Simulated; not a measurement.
# How long does r²SCAN take for Be2CdTe3?

The system is a crystal of composition Be2CdTe3. A run at the r²SCAN level (6 atoms, 8×8×8 k mesh) took 1.9 min, on 1 thread of an Arm Neoverse V2.

Cell: 6 atoms, space group Imm2, edges of 7.299 Å, angles of 146.8°, 60.4° and 131.1°, 26.51 Å³ per atom. Single points with forces and stress, run with an electronic-structure code. Settings: an 8×8×8 k mesh; no spin polarisation. Hardware for each run: 1 thread of an Arm Neoverse V2.
- PBE (plane waves to 420 eV with PAW; also DOS, populations and fields on a grid): 5.9 min; gap 1.76 eV, pressure 0.0 GPa, largest force 0.005 eV/Å
- r²SCAN (plane waves to 500 eV with PAW): 1.9 min; gap 2.10 eV, pressure −0.6 GPa, largest force 0.111 eV/Å

No ratio is drawn from the two times, since the runs differ in settings.

The r²SCAN run was launched with `dft run input.yaml --threads 1 --pin off --max-ram 2560MiB --backend cpu --events-out ev --progress --plain --runs-dir out`.

Each time is the wall time of a single run on a shared host, where other jobs can slow it. The program was a development build of December 2026, and later builds may differ in speed. Gaps are read on the k mesh, which can miss the band edges. Results belong to these settings; their convergence is not shown here.
